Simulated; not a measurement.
LiCuO2 at 2 levels of theory: results, times and hardware

The system is a crystal of composition LiCuO2. A relaxation of cell and atoms at the r²SCAN+rVV10 level (4 atoms, 8×8×8 k mesh) needed 3.9 min, on 2 threads of an Intel Xeon at 2.5 GHz (Skylake/Cascade Lake).

Starting cell: 4 atoms, space group R3m, edges of 5.392 Å, angles of 33.3°, 10.52 Å³ per atom. Relaxation of cell and atoms, computed with an electronic-structure code. Settings: plane waves to 500 eV with PAW; an 8×8×8 k mesh; no spin polarisation. r²SCAN+rVV10 took 3.9 min on 2 threads of an Intel Xeon at 2.5 GHz (Skylake/Cascade Lake). Result: relaxed volume 10.30 Å³/atom, no gap.

Starting cell: 8 atoms, space group P1, edges of 5.304, 5.332 and 10.592 Å, angles of 33.3°, 33.6° and 33.1°, 10.07 Å³ per atom. Relaxation of cell and atoms, computed with an electronic-structure code. Settings: plane waves to 420 eV with PAW; a 6×6×4 k mesh; no spin polarisation. PBEsol took 5.4 min on 2 threads of an Intel Xeon at 2.5 GHz (Skylake/Cascade Lake). Result: relaxed volume 10.53 Å³/atom, no gap.

The r²SCAN+rVV10 run was launched with:
    dft run input.yaml --threads 2 --pin off --max-ram 2211MiB --backend cpu --events-out ev --progress --plain --runs-dir out

Times are wall-clock times, each measured once on a shared host, where other jobs can slow it. The times of the program are those of a development build of December 2026. Results belong to these settings; their convergence is not shown here.
